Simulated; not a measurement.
The cost of calculations on C3H11GaSSi

C3H11GaSSi has 17 atoms, and is taken here as neutral and with spin multiplicity 1. A run at the r²SCAN-D4/def2-SVP level (165 basis functions) needed 2.7 s, on 4 threads of an Arm Neoverse V1. Every run below took under ten seconds.

Neighbour distances include: C–S 1.84 Å, Si–C 1.91 Å, C–C 1.52 Å, S–H 1.34 Å. No bond of normal length joins C3H10SSi, Ga and H, which come within 2.05 Å. Single points, run with an electronic-structure code. Hardware for each run: 4 threads of an Arm Neoverse V1.

Method     Basis                     Energy (hartree)  Wall time  Notes
r²SCAN-D4  def2-SVP (165 functions)  −2732.73420       2.7 s      no search from other starts
HF         STO-3G (62 functions)     −2698.14048       1.5 s

No ratio is drawn from the two times, since the runs differ in settings.

The r²SCAN-D4/def2-SVP run was launched with:
    dft run input.yaml --threads 4 --pin off --max-ram 7830MiB --events-out events.jsonl --progress --plain --runs-dir runs

Each time is the wall time of a single run on a host shared with other jobs, which makes it rough. The times of the program are those of a development build of December 2026. Unless noted, its times include a search for a lower state from other starts. The results hold for the settings shown, and need not be converged.
